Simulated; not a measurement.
# Timings for Lu3Y: PBEsol and r²SCAN

The system is a periodic cell of composition Lu3Y. A run at the r²SCAN level (24 atoms, 3×3×3 k mesh) needed 59 s, on 8 threads of an Arm Neoverse V1.

Cell: 24 atoms, space group P6_3/mmc, edges of 8.988 Å, angles of 86.3°, 30.07 Å³ per atom. Single point with forces, stress and fields on a grid, computed with an electronic-structure code. Settings: plane waves to 500 eV with PAW; a 3×3×3 k mesh; no spin polarisation. r²SCAN took 59 s on 8 threads of an Arm Neoverse V1. Result: no gap, pressure −0.1 GPa, largest force 0.005 eV/Å.

Another cell: 24 atoms, space group P6_3/mmc, edges of 8.821 Å, angles of 86.4°, 28.44 Å³ per atom. Single point with forces and stress, run with an electronic-structure code. Settings: plane waves to 420 eV with PAW; a 3×3×3 k mesh; no spin polarisation. PBEsol took 10 s on 8 threads of an Intel Xeon 6975P-C (Granite Rapids). Result: no gap, pressure 0.0 GPa, largest force 0.013 eV/Å.

The r²SCAN run was launched with `dft run input.yaml --threads 8 --pin off --max-ram 14336MiB --backend cpu --events-out ev --progress --plain --runs-dir out`.

Times are wall-clock times, each measured once on a shared host, where other jobs can slow it. The times of the program are those of a development build of December 2026. The results hold for the settings shown, and need not be converged.
